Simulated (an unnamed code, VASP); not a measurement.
# SnF3: PBEsol and r²SCAN

The system is a crystal of composition SnF3. A relaxation of cell and atoms at the r²SCAN+rVV10 level (8 atoms, 4×8×4 k mesh) needed 4.1 min in the unnamed code, on 4 threads of an Arm Neoverse V2.

Starting cell: 8 atoms, space group P2_1/m, edges of 6.060, 3.382 and 8.398 Å, angles of 90°, 99° and 90°, 21.25 Å³ per atom. Relaxation of cell and atoms, run with the unnamed code. Further output: fields on a grid. Settings: plane waves to 500 eV with PAW; a 4×8×4 k mesh; no spin polarisation. r²SCAN+rVV10 took 4.1 min on 4 threads of an Arm Neoverse V2. Result: relaxed volume 13.15 Å³/atom, no gap.

The cell is the same as at the start above. Single point with forces, stress and fields on a grid, run with VASP 6.6.1. Settings: plane waves to 600 eV with PAW (F, Sn_d); a 4×6×2 k mesh; no spin polarisation; PBEsol. Result: no gap, pressure 0.0 GPa, largest force 0.055 eV/Å.

The r²SCAN+rVV10 run was launched with `dft run input.yaml --threads 4 --pin off --max-ram 4608MiB --backend cpu --events-out ev --progress --plain --runs-dir out`.

Times are wall-clock times, each measured once on a host shared with other jobs, which makes it rough. The times of the unnamed code are those of a development build of December 2026. The results hold for the settings shown, and need not be converged.
